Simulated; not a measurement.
# The cost of calculations on CHLiNaSe

CHLiNaSe has 5 atoms, and is taken here with a charge of −1 and with spin multiplicity 1. A run at the r²SCAN-D4/def2-SVPD level (99 basis functions) needed 7.8 s, on 1 thread of an Arm Neoverse V1. Every run below took under ten seconds.

Neighbour distances include: Na–Se 1.94 Å, C–Se 1.29 Å, Li–Se 1.59 Å, Na–C 2.33 Å. Single points, run with an electronic-structure code. Hardware for each run: 1 thread of an Arm Neoverse V1.

| Method | Basis | Energy (hartree) | Wall time | Notes |
| --- | --- | --- | --- | --- |
| r²SCAN-D4 | def2-SVPD (99 functions) | −2608.81120 | 7.8 s | no search from other starts |
| HF | STO-3G (38 functions) | −2577.58748 | 0.46 s |  |

No cost ratio is given, since the runs differ in settings.

The r²SCAN-D4/def2-SVPD run was launched with `dft run input.yaml --threads 1 --pin off --max-ram 2610MiB --events-out events.jsonl --progress --plain --runs-dir runs`.

Each time is the wall time of a single run on a host shared with other jobs, which makes it rough. The program was a development build of December 2026, and later builds may differ in speed. Unless noted, its times include a search for a lower state from other starts. The results hold for the settings shown, and need not be converged.
